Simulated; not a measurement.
How long does CCSD(T) take for Si4H9F?

Si4H9F has 14 atoms, and is taken here as neutral and with spin multiplicity 1. A run at the CCSD(T)/def2-TZVPP level (325 basis functions) took 5.5 s, on one NVIDIA H100 GPU and 4 threads of an AMD EPYC 7R13 (Zen 3).

Neighbour distances: Si–Si 2.35 Å, Si–F 1.62 Å, Si–H 1.49 Å. The geometry need not be a minimum. Single points, run with an electronic-structure code. Hardware for each run: one NVIDIA H100 GPU and 4 threads of an AMD EPYC 7R13 (Zen 3).

Method     Basis                       Energy (hartree)  Correlation energy (hartree)  HOMO–LUMO gap (eV)  Wall time  Notes
BLYP-D4    def2-TZVPP (325 functions)  −1263.34118       –                             –                   2.0 s
PBE-D4     def2-TZVPP (325 functions)  −1262.65331       –                             –                   3.4 s
B97M-V     def2-TZVPP (325 functions)  −1263.02520       –                             –                   2.8 s
r²SCAN-D4  def2-TZVPP (325 functions)  −1263.20577       –                             –                   2.1 s
B3LYP-D4   def2-TZVPP (325 functions)  −1263.46872       –                             –                   3.9 s
PBE0-D4    def2-TZVPP (325 functions)  −1262.77468       –                             6.66                3.0 s
ωB97M-V    def2-TZVPP (325 functions)  −1263.21251       –                             –                   4.1 s
B2PLYP     def2-TZVPP (325 functions)  −1262.80451       –                             –                   4.4 s      21 frozen orbitals
MP2        def2-QZVPP (607 functions)  −1261.40055       −0.81388                      –                   3.5 s      21 frozen orbitals
RPA@PBE    def2-TZVPP (325 functions)  −1261.84844       −1.38669                      –                   3.5 s      21 frozen orbitals
CCSD(T)    def2-TZVPP (325 functions)  −1261.40779       −0.86178                      –                   5.5 s      21 frozen orbitals

No ratio to PBE-D4/def2-TZVPP is drawn for the higher levels, because of different settings or a GPU on a shared host.

The CCSD(T)/def2-TZVPP run was launched with:
    dft run in.yaml --threads 4 --pin off --events-out ev --progress --plain --max-ram 66560MiB --backend cuda --devices 0, --max-vram 37GiB

Times are wall-clock times, each measured once on a host shared with other jobs, which makes it rough. Other jobs may have used the GPU too. The program was a development build of December 2026, and later builds may differ in speed. Unless noted, its times include a search for a lower state from other starts. The results hold for the settings shown, and need not be converged.
